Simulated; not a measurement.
# How long does r²SCAN take for BeF2?

The system is a crystal of composition BeF2. A relaxation of cell and atoms at the r²SCAN+rVV10 level (6 atoms, 8×8×8 k mesh) needed 5.1 min, on 2 threads of an Intel Xeon at 2.5 GHz (Skylake/Cascade Lake).

Starting cell: 6 atoms, space group I-42d, edges of 4.864 Å, angles of 121.9°, 121.9° and 86.7°, 13.14 Å³ per atom. Relaxation of cell and atoms, computed with an electronic-structure code. Settings: plane waves to 500 eV with PAW; an 8×8×8 k mesh; no spin polarisation. r²SCAN+rVV10 took 5.1 min on 2 threads of an Intel Xeon at 2.5 GHz (Skylake/Cascade Lake). Result: relaxed volume 11.72 Å³/atom, gap 9.36 eV.

Starting cell: 6 atoms, space group P1, edges of 4.896, 4.867 and 4.853 Å, angles of 121.9°, 121.9° and 86.2°, 13.28 Å³ per atom. Relaxation of cell and atoms, computed with an electronic-structure code. Settings: plane waves to 420 eV with PAW; a 6×6×6 k mesh; no spin polarisation. PBEsol took 3.1 min on 2 threads of an Intel Xeon at 2.5 GHz (Skylake/Cascade Lake). Result: relaxed volume 13.19 Å³/atom, gap 8.35 eV.

The r²SCAN+rVV10 run was launched with `dft run input.yaml --threads 2 --pin off --max-ram 2211MiB --backend cpu --events-out ev --progress --plain --runs-dir out`.

Each time is the wall time of a single run on a shared host, where other jobs can slow it. The times of the program are those of a development build of December 2026. Gaps are read on the k mesh, which can miss the band edges. The results hold for the settings shown, and need not be converged.
